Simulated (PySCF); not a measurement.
# What OLYP and CAM-B3LYP cost for B6H10S

B6H10S has 17 atoms, and is taken here as neutral and with spin multiplicity 1. An NMR calculation at the CAM-B3LYP/pcSseg-1 level (176 basis functions) finished in 28 s in PySCF, on 1 thread of an Arm Neoverse V1. Every run below took under a minute.

Neighbour distances: B–S 1.88 Å, B–B 1.63 to 2.03 Å, S–H 1.33 Å, B–H 1.17 to 1.34 Å. NMR calculations, run with PySCF 2.14.0 (with in-house routines). Settings: pcSseg-1 (176 functions); density fitting; continuum solvent, chloroform. Hardware for each run: 1 thread of an Arm Neoverse V1.
- OLYP: 19 s; mean H shielding 28.77 ppm, HOMO–LUMO gap 2.66 eV
- CAM-B3LYP: 28 s; mean H shielding 29.14 ppm, HOMO–LUMO gap 6.84 eV

At the same numerical settings on the same kind of machine, CAM-B3LYP took about 1.5 times as long as OLYP.

Each time is the wall time of a single run on a host shared with other jobs, which makes it rough. The results hold for the settings shown, and need not be converged.
